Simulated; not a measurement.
# C2HBF: results and run times by method

C2HBF (SMILES [BH]C#CF) has 5 atoms, and is taken here as neutral and with spin multiplicity 2. A run at the r²SCAN-D4/def2-SVP level (61 basis functions) needed 1.9 s, on 1 thread of an Arm Neoverse V2. Every run below took under ten seconds.

Neighbour distances: C–F 1.30 Å, C–C 1.26 Å, B–C 1.39 Å, B–H 1.14 Å. Single points, computed with an electronic-structure code. Settings: unrestricted. Each one ran with 1 thread of an Arm Neoverse V2.
- r²SCAN-D4 (def2-SVP, 61 functions; no search from other starts): 1.9 s; energy −201.07444 hartree
- HF (STO-3G, 21 functions): 0.14 s; energy −197.62036 hartree

No cost ratio is given, since the runs differ in settings. ⟨S²⟩ of the unrestricted determinant reaches 1.17, against 0.75 for a pure spin state.

The r²SCAN-D4/def2-SVP run was launched with `dft run input.yaml --threads 1 --pin off --max-ram 2610MiB --events-out events.jsonl --progress --plain --runs-dir runs`.

Each time is the wall time of a single run on a shared host, where other jobs can slow it. The times of the program are those of a development build of December 2026. Unless noted, its times include a search for a lower state from other starts. The results hold for the settings shown, and need not be converged.
